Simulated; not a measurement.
# Timings for Ge3Si5: PBE, B2PLYP and more

Ge3Si5 has 8 atoms, and is taken here with a charge of +1 and with spin multiplicity 2. A run at the B2PLYP/def2-SVP level (186 basis functions) finished in 12 s, on 4 threads of an Intel Xeon 6975P-C (Granite Rapids), building on an earlier run.

Neighbour distances: Ge–Ge 2.61 Å, Ge–Si 2.37 to 2.62 Å, Si–Si 2.39 to 2.69 Å. Single points, computed with an electronic-structure code. Settings: def2-SVP (186 functions); unrestricted; no search from other starts. Each run used 4 threads of an Intel Xeon 6975P-C (Granite Rapids).

| Method | Energy (hartree) | Wall time | Notes |
| --- | --- | --- | --- |
| PBE-D4 | −7675.42186 | 3.8 s | started from an earlier run |
| PBE0-D4 | −7675.67246 | 11 s |  |
| B2PLYP | −7675.25927 | 12 s | 52 frozen orbitals; started from an earlier run |

No ratio to PBE-D4 is drawn for PBE0-D4 or B2PLYP, because of different settings or a start from an earlier run.

The B2PLYP run was launched with `dft run in.yaml --threads 4 --pin off --events-out ev --progress --plain --max-ram 4787MiB`.

Times are wall-clock times, each measured once on a host shared with other jobs, which makes it rough. The times of the program are those of a development build of December 2026. Results belong to these settings; their convergence is not shown here.
